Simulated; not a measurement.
# The cost of calculations on CH7BOSi2

CH7BOSi2 (SMILES OB1[SiH2]C1[SiH3]) has 12 atoms, and is taken here as neutral and with spin multiplicity 1. A run at the CCSD(T)/def2-TZVPP level (275 basis functions) needed 3.2 min, on 4 threads of an Arm Neoverse V1.

Neighbour distances include: Si–C 1.86 to 1.92 Å, B–Si 1.95 Å, B–O 1.34 Å, B–C 1.53 Å. Single points, run with an electronic-structure code. Hardware for each run: 4 threads of an Arm Neoverse V1.

| Method | Basis | Energy (hartree) | Correlation energy (hartree) | HOMO–LUMO gap (eV) | Dipole (D) | Wall time | Notes |
| --- | --- | --- | --- | --- | --- | --- | --- |
| LDA | def2-TZVPP (275 functions) | −717.91019 | – | 3.42 | – | 1.6 s |  |
| BLYP-D4 | def2-TZVPP (275 functions) | −721.41049 | – | 3.58 | – | 2.8 s |  |
| B97M-V | def2-TZVPP (275 functions) | −721.29761 | – | 3.98 | – | 11 s |  |
| r²SCAN-D4 | def2-TZVPP (275 functions) | −721.32142 | – | 3.96 | 1.50 | 6.5 s | also forces |
| HSE06-D4 | def2-TZVPP (275 functions) | −721.02653 | – | 4.75 | – | 4.3 s |  |
| PBE0-D4 | def2-TZVPP (275 functions) | −721.04823 | – | 5.52 | – | 3.9 s |  |
| r²SCAN0-D4 | def2-TZVPP (275 functions) | −721.29854 | – | 5.78 | – | 6.5 s |  |
| B2PLYP | def2-TZVPP (275 functions) | −721.09183 | – | – | – | 7.5 s | 13 frozen orbitals |
| MP2 | def2-QZVPP (521 functions) | −720.26119 | −0.80752 | – | – | 31 s | 13 frozen orbitals |
| RPA@PBE | def2-TZVPP (275 functions) | −720.66615 | −1.30186 | – | – | 7.0 s | 13 frozen orbitals |
| CCSD(T) | def2-TZVPP (275 functions) | −720.26778 | −0.83846 | – | – | 3.2 min | 13 frozen orbitals |

At the same numerical settings on the same kind of machine, B2PLYP/def2-TZVPP took about 4.6 times as long as LDA/def2-TZVPP, RPA@PBE/def2-TZVPP about 4.2 times and CCSD(T)/def2-TZVPP about 120 times. No ratio to LDA/def2-TZVPP is drawn for r²SCAN-D4/def2-TZVPP or MP2/def2-QZVPP, since the runs differ in settings.

The CCSD(T)/def2-TZVPP run was launched with `dft run in.yaml --threads 4 --pin off --events-out ev --progress --plain --max-ram 10444MiB`.

Each time is the wall time of a single run on a shared host, where other jobs can slow it. The times of the program are those of a development build of December 2026. Unless noted, its times include a search for a lower state from other starts. The results hold for the settings shown, and need not be converged.
